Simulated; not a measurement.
# The cost of calculations on C2H3LiMgSi

C2H3LiMgSi has 8 atoms, and is taken here as neutral and with spin multiplicity 1. A run at the r²SCAN-D4/def2-SVP level (88 basis functions) finished in 1.6 s, on 2 threads of an Intel Xeon Platinum 8259CL (Cascade Lake). Every run below took under ten seconds.

Neighbour distances include: Mg–Si 2.47 Å, Si–C 1.89 Å, Mg–C 2.71 Å, Li–Si 2.67 Å. Single points, computed with an electronic-structure code. Each one ran with 2 threads of an Intel Xeon Platinum 8259CL (Cascade Lake).
- r²SCAN-D4 (def2-SVP, 88 functions; no search from other starts): 1.6 s; energy −574.61793 hartree
- HF (STO-3G, 36 functions): 0.22 s; energy −566.46769 hartree

No cost ratio is given, since the runs differ in settings.

The r²SCAN-D4/def2-SVP run was launched with `dft run input.yaml --threads 2 --pin off --max-ram 4350MiB --events-out events.jsonl --progress --plain --runs-dir runs`.

Each time is the wall time of a single run on a shared host, where other jobs can slow it. The program was a development build of December 2026, and later builds may differ in speed. Unless noted, its times include a search for a lower state from other starts. The results hold for the settings shown, and need not be converged.
